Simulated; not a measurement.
# The cost of calculations on CaIn15P16

The system is a supercell of composition CaIn15P16. A run at the HSE06 level (32 atoms, 1×1×1 shifted k mesh) needed 3.1 min, on 8 threads of an Intel Xeon Platinum 8259CL (Cascade Lake), building on an earlier run. Every run below took under five minutes.

Cell: 32 atoms, edges of 10.233 Å, angles of 109.5°, 25.78 Å³ per atom. Single points with forces, run with an electronic-structure code. Settings: a 1×1×1 shifted k mesh; spin-polarised; total moment held.

| Method | Basis | Gap (eV) | Largest force (eV/Å) | Net moment (μB) | Wall time | Hardware | Notes |
| --- | --- | --- | --- | --- | --- | --- | --- |
| LDA | PAW (an earlier set), 420 eV | 0.09 | 0.106 | 1.00 | 4.3 s | 1 × NVIDIA H100 + 2 threads, AMD EPYC 7R13 (Zen 3) |  |
| PBE | PAW (an earlier set), 550 eV | 0.12 | 0.016 | 1.00 | 3.2 s | 1 × NVIDIA H100 + 2 threads, AMD EPYC 7R13 (Zen 3) |  |
| r²SCAN | PAW (an earlier set), 500 eV | 0.20 | 0.132 | 1.00 | 4.8 s | 1 × NVIDIA H100 + 2 threads, AMD EPYC 7R13 (Zen 3) |  |
| HSE06 | PAW (an earlier set), 420 eV | – | 0.189 | – | 3.1 min | 8 threads, Intel Xeon Platinum 8259CL (Cascade Lake) | started from an earlier run; also populations, field gradients and analysis of states |
| HSE06 | PAW (an earlier set), 420 eV | – | 0.189 | – | 44 s | 1 × NVIDIA H100 + 2 threads, AMD EPYC 7R13 (Zen 3) | started from an earlier run; also populations, field gradients and analysis of states |

No ratio to PBE is drawn for r²SCAN, HSE06 (CPU) or HSE06 (GPU), since the runs differ in hardware or settings. At one k point in this cell, the results of HSE06 (CPU) and HSE06 (GPU) may be off.

The HSE06 (CPU) run was launched with `dft run input.yaml --threads 8 --pin off --max-ram 19783MiB --backend cpu --events-out ev --progress --plain --runs-dir out`.

Times are wall-clock times, each measured once on a host shared with other jobs, which makes it rough. Other jobs may have used the GPU too. The program was a development build of December 2026, and later builds may differ in speed. With spin, its times can include a search for a lower state. Gaps lie between the cell's highest filled and lowest empty level on the k mesh. The 1×1×1 mesh is coarse, and a denser one would cost more. Results belong to these settings; their convergence is not shown here.
